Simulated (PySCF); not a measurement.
# How long does CAM-B3LYP take for TmNH6?

TmNH6 has 8 atoms, and is taken here with a charge of −1 and with spin multiplicity 1. A run at the CAM-B3LYP level (75 basis functions) needed 3.8 s in PySCF, on 2 threads of an Arm Neoverse V1, building on an earlier run.

Neighbour distances: Tm–N 2.64 Å, Tm–H 2.28 to 2.29 Å, N–H 1.02 Å. Single points with forces, run with PySCF 2.14.0. Settings: Tm lcecp-0-SVP with ECP59, H def2-SVP, N def2-SVP (75 functions); density fitting; 13 f electrons in the core, outside the multiplicity; started from an earlier run. Hardware for each run: 2 threads of an Arm Neoverse V1.
- M06-L: 4.9 s; energy −90.76290 hartree, HOMO–LUMO gap 3.62 eV
- CAM-B3LYP: 3.8 s; energy −90.68680 hartree, HOMO–LUMO gap 6.38 eV

No cost ratio is given, because of a start from an earlier run. The highest filled level lies above zero in at least one run, where the extra charge is then held only by the finite basis.

The CAM-B3LYP run was launched with `OMP_NUM_THREADS=2 python run.py`.

Each time is the wall time of a single run on a shared host, where other jobs can slow it. The results hold for the settings shown, and need not be converged.
